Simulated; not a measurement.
# What r²SCAN and HSE06 cost for AgAlTe2

The system is a crystal of composition AgAlTe2. A run at the HSE06 level (4 atoms, 4×4×4 k mesh) needed 88 s, on 4 threads of an Arm Neoverse N1.

Cell: 4 atoms, space group R3m, edges of 7.688 Å, angles of 33.8°, 31.32 Å³ per atom. Single points with forces and stress, computed with an electronic-structure code. Settings: a 4×4×4 k mesh; no spin polarisation. Each run used 4 threads of an Arm Neoverse N1.

| Method | Basis | Gap (eV) | Pressure (GPa) | Largest force (eV/Å) | Wall time |
| --- | --- | --- | --- | --- | --- |
| r²SCAN | PAW, 500 eV | none | 0.2 | 0.100 | 7.1 s |
| HSE06 | PAW, 420 eV | none | 0.1 | 0.132 | 88 s |

No cost ratio is given, since the runs differ in settings.

The HSE06 run was launched with `dft run input.yaml --threads 4 --pin off --max-ram 3686MiB --backend cpu --events-out ev --progress --plain --runs-dir out`.

Times are wall-clock times, each measured once on a shared host, where other jobs can slow it. The times of the program are those of a development build of December 2026. Results belong to these settings; their convergence is not shown here.
